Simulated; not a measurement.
# CHF2Ge: results and run times by method

CHF2Ge has 5 atoms, and is taken here with a charge of +1 and with spin multiplicity 1. A run at the r²SCAN-D4/def2-SVP level (79 basis functions) took 0.98 s, on 1 thread of an Intel Xeon 6975P-C (Granite Rapids). Every run below took under ten seconds.

Neighbour distances: C–F 1.30 Å, Ge–H 1.63 Å. No bond of normal length joins CF2 and GeH, which come within 2.47 Å. Single points, computed with an electronic-structure code. Hardware for each run: 1 thread of an Intel Xeon 6975P-C (Granite Rapids).
- r²SCAN-D4 (def2-SVP, 79 functions; no search from other starts): 0.98 s; energy −2314.38536 hartree, HOMO–LUMO gap 3.02 eV
- HF (STO-3G, 34 functions): 0.14 s; energy −2285.47891 hartree

No cost ratio is given, since the runs differ in settings.

The r²SCAN-D4/def2-SVP run was launched with `dft run input.yaml --threads 1 --pin off --max-ram 2610MiB --events-out events.jsonl --progress --plain --runs-dir runs`.

Each time is the wall time of a single run on a host shared with other jobs, which makes it rough. The times of the program are those of a development build of December 2026. Unless noted, its times include a search for a lower state from other starts. The results hold for the settings shown, and need not be converged.
